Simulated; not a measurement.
How long does r²SCAN0 take for BGeNH6?

BGeNH6 has 9 atoms, and is taken here with a charge of −1 and with spin multiplicity 2. A run at the r²SCAN0-D3(BJ)/aug-cc-pVDZ level (136 basis functions) took 15 s, on 2 threads of an AMD EPYC 9R45 (Zen 5).

Neighbour distances include: B–Ge 2.06 Å, B–N 1.38 Å, Ge–H 1.54 to 1.55 Å, N–H 1.01 Å. Single point with forces, run with an electronic-structure code. Settings: def2-SVPD (126 functions); restricted open-shell; density fitting. r²SCAN took 9.0 s on 2 threads of an AMD EPYC 9R45 (Zen 5). Result: energy −2159.81916 hartree.

Another geometry was used too. Neighbour distances include: B–Ge 2.00 Å, B–N 1.33 Å, Ge–H 1.42 to 1.63 Å, N–H 0.91 to 1.09 Å. The geometry need not be a minimum. Single point with forces, run with an electronic-structure code. Settings: aug-cc-pVDZ (136 functions); unrestricted. r²SCAN0-D3(BJ) took 15 s on 2 threads of an AMD EPYC 9R45 (Zen 5). Result: energy −2160.07670 hartree.

The r²SCAN0-D3(BJ)/aug-cc-pVDZ run was launched with:
    dft run in.yaml --threads 2 --pin off --events-out ev --progress --plain --max-ram 4352MiB

Each time is the wall time of a single run on a shared host, where other jobs can slow it. The program was a development build of December 2026, and later builds may differ in speed. Unless noted, its times include a search for a lower state from other starts. Results belong to these settings; their convergence is not shown here.
